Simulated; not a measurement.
# C2H4GaN at 8 levels of theory: results, times and hardware

C2H4GaN has 8 atoms, and is taken here with a charge of −1 and with spin multiplicity 2. A run at the CCSD(T)/def2-SVP level (94 basis functions) finished in 47 s, on 1 thread of an Arm Neoverse V1. Every run below took under a minute.

Neighbour distances include: Ga–C 2.03 Å, C–N 1.25 Å, C–C 1.31 Å, Ga–H 1.61 Å. Single points, computed with an electronic-structure code. Settings: def2-SVP (94 functions); unrestricted. Each run used 1 thread of an Arm Neoverse V1.

| Method | Energy (hartree) | Correlation energy (hartree) | Wall time | Notes |
| --- | --- | --- | --- | --- |
| PBE | −2057.36726 | – | 4.2 s |  |
| r²SCAN | −2057.74398 | – | 11 s |  |
| HF | −2055.34294 | – | 4.5 s |  |
| B3LYP | −2057.87797 | – | 5.7 s |  |
| PBE0-D4 | −2057.41848 | – | 5.7 s |  |
| ωB97M-V | −2057.65609 | – | 24 s |  |
| MP2 | −2055.98091 | −0.63796 | 4.2 s | 12 frozen orbitals |
| CCSD(T) | −2056.02960 | −0.68666 | 47 s | 12 frozen orbitals |

No ratio to PBE is drawn for the higher levels, because of different settings or searches for a lower state. MP2 gives 93 % of the correlation energy of CCSD(T).

The CCSD(T) run was launched with `dft run run.yaml --threads 1 --pin off --max-ram 3480MiB --events-out events.jsonl --progress --plain --runs-dir runs`.

Each time is the wall time of a single run on a host shared with other jobs, which makes it rough. The program was a development build of December 2026, and later builds may differ in speed. Unless noted, its times include a search for a lower state from other starts. Results belong to these settings; their convergence is not shown here.
